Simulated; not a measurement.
# What r²SCAN and CCSD(T) cost for C5H7N3

C5H7N3 (SMILES Cc1n[nH]cc1C=N) has 15 atoms, and is taken here as neutral and with spin multiplicity 1. A run at the CCSD(T)/def2-SVP level (147 basis functions) finished in 1.7 min, on 2 threads of an Intel Xeon at 2.5 GHz (Skylake/Cascade Lake). Every run below took under five minutes.

Neighbour distances include: N–N 1.33 Å, C–N 1.27 to 1.34 Å, C–C 1.39 to 1.49 Å, N–H 1.01 to 1.03 Å. Single points, run with an electronic-structure code. Each one ran with 2 threads of an Intel Xeon at 2.5 GHz (Skylake/Cascade Lake).
- MP2 (def2-TZVPP, 346 functions; 8 frozen orbitals): 45 s; energy −358.26476 hartree, correlation energy −1.40933 hartree
- CCSD(T) (def2-SVP, 147 functions; 8 frozen orbitals): 1.7 min; energy −357.70106 hartree, correlation energy −1.24814 hartree

No cost ratio is given, since the runs differ in settings.

Another geometry was used too. Neighbour distances include: N–N 1.34 Å, C–N 1.26 to 1.34 Å, C–C 1.39 to 1.48 Å, N–H 1.01 to 1.02 Å. Single point, run with an electronic-structure code. Settings: def2-SVP (147 functions); no search from other starts. r²SCAN-D4 took 6.3 s on 2 threads of an Intel Xeon at 2.5 GHz (Skylake/Cascade Lake). Result: energy −358.50112 hartree, HOMO–LUMO gap 4.31 eV.

The CCSD(T)/def2-SVP run was launched with `dft run input.yaml --threads 2 --pin off --max-ram 5220MiB --events-out events.jsonl --progress --plain --runs-dir runs`.

Times are wall-clock times, each measured once on a host shared with other jobs, which makes it rough. The times of the program are those of a development build of December 2026. Unless noted, its times include a search for a lower state from other starts. Results belong to these settings; their convergence is not shown here.
